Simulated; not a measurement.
# How long does CCSD(T) take for CH5BrOSi?

CH5BrOSi (SMILES OC([SiH3])Br) has 9 atoms, and is taken here as neutral and with spin multiplicity 1. A run at the CCSD(T)/def2-TZVPP level (222 basis functions) took 2.1 min, on 4 threads of an Arm Neoverse V1. Every run below took under five minutes.

Neighbour distances include: C–Br 2.00 Å, Si–C 1.90 Å, C–O 1.37 Å, Si–H 1.48 to 1.49 Å. Single points, computed with an electronic-structure code. Each run used 4 threads of an Arm Neoverse V1.

| Method | Basis | Energy (hartree) | Correlation energy (hartree) | HOMO–LUMO gap (eV) | Dipole (D) | Wall time | Notes |
| --- | --- | --- | --- | --- | --- | --- | --- |
| LDA | def2-TZVPP (222 functions) | −2974.38439 | – | 4.97 | – | 1.2 s |  |
| revPBE-D4 | def2-TZVPP (222 functions) | −2979.73330 | – | 5.09 | – | 2.0 s |  |
| B97M-V | def2-TZVPP (222 functions) | −2979.46777 | – | 5.69 | – | 9.5 s |  |
| r²SCAN-D4 | def2-TZVPP (222 functions) | −2979.92848 | – | 5.58 | 1.97 | 4.6 s | also forces |
| CAM-B3LYP-D4 | def2-TZVPP (222 functions) | −2980.12049 | – | 9.70 | – | 3.5 s |  |
| HSE06-D4 | def2-TZVPP (222 functions) | −2979.47785 | – | 6.51 | – | 3.3 s |  |
| PBE0-D4 | def2-TZVPP (222 functions) | −2979.48622 | – | 7.29 | – | 3.0 s |  |
| B2PLYP | def2-TZVPP (222 functions) | −2979.43835 | – | – | – | 4.7 s | 16 frozen orbitals |
| MP2 | def2-QZVPP (423 functions) | −2978.27368 | −1.17511 | – | – | 19 s | 16 frozen orbitals |
| RPA@PBE | def2-TZVPP (222 functions) | −2978.29457 | −1.31761 | – | – | 4.4 s | 16 frozen orbitals |
| CCSD(T) | def2-TZVPP (222 functions) | −2977.91799 | −0.88321 | – | – | 2.1 min | 16 frozen orbitals |

At the same numerical settings on the same kind of machine, B2PLYP/def2-TZVPP took about 3.9 times as long as LDA/def2-TZVPP, RPA@PBE/def2-TZVPP about 3.7 times and CCSD(T)/def2-TZVPP about 100 times. No ratio to LDA/def2-TZVPP is drawn for r²SCAN-D4/def2-TZVPP or MP2/def2-QZVPP, since the runs differ in settings.

The CCSD(T)/def2-TZVPP run was launched with `dft run in.yaml --threads 4 --pin off --events-out ev --progress --plain --max-ram 10444MiB`.

Each time is the wall time of a single run on a shared host, where other jobs can slow it. The program was a development build of December 2026, and later builds may differ in speed. Unless noted, its times include a search for a lower state from other starts. Results belong to these settings; their convergence is not shown here.
